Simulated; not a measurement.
# The cost of calculations on C2H5AlLi

C2H5AlLi (SMILES [Li][Al+][CH2]C) has 9 atoms, and is taken here with a charge of +1 and with spin multiplicity 3, which need not be its ground state. A run at the PBE0/def2-TZVPD level (179 basis functions) took 49 s, on 1 thread of an Arm Neoverse V2. Every run below took under a minute.

Neighbour distances: Al–C 1.96 Å, Li–Al 2.76 Å, C–C 1.54 Å, C–H 1.11 to 1.12 Å. Single point, run with an electronic-structure code. Settings: def2-TZVPD (179 functions); unrestricted. PBE0 took 49 s on 1 thread of an Arm Neoverse V2. Result: energy −328.65687 hartree.

Another geometry was used too. Neighbour distances: Al–C 1.96 Å, Li–Al 2.66 Å, C–C 1.56 Å, C–H 1.09 to 1.11 Å. Single point, computed with an electronic-structure code. Settings: def2-SVP (80 functions); unrestricted; no search from other starts. r²SCAN-D4 took 16 s on 1 thread of an Arm Neoverse V2. Result: energy −328.62578 hartree.

The PBE0/def2-TZVPD run was launched with `dft run input.yaml --threads 1 --pin off --max-ram 2610MiB --events-out events.jsonl --progress --plain --runs-dir runs`.

Each time is the wall time of a single run on a shared host, where other jobs can slow it. The times of the program are those of a development build of December 2026. Unless noted, its times include a search for a lower state from other starts. The results hold for the settings shown, and need not be converged.
